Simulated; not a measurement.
# The cost of calculations on La5Ru3Al2

The system is a crystal of composition La5Ru3Al2. A run at the r²SCAN level (20 atoms, 5×5×5 k mesh) took 4.1 min, on 1 thread of an Arm Neoverse V2.

Cell: 20 atoms, space group I2_13, edges of 8.638 Å, angles of 109.5°, 24.81 Å³ per atom. Single points with forces, stress, populations and field gradients, run with an electronic-structure code. Settings: a 5×5×5 k mesh; no spin polarisation. Each run used 1 thread of an Arm Neoverse V2.
- PBE (plane waves to 420 eV with PAW): 2.0 min; no gap, pressure 0.0 GPa, largest force 0.030 eV/Å
- r²SCAN (plane waves to 500 eV with PAW): 4.1 min; no gap, pressure −0.6 GPa, largest force 0.100 eV/Å

No cost ratio is given, since the runs differ in settings.

The r²SCAN run was launched with `dft run input.yaml --threads 1 --pin off --max-ram 2560MiB --backend cpu --events-out ev --progress --plain --runs-dir out`.

Each time is the wall time of a single run on a shared host, where other jobs can slow it. The program was a development build of December 2026, and later builds may differ in speed. The results hold for the settings shown, and need not be converged.
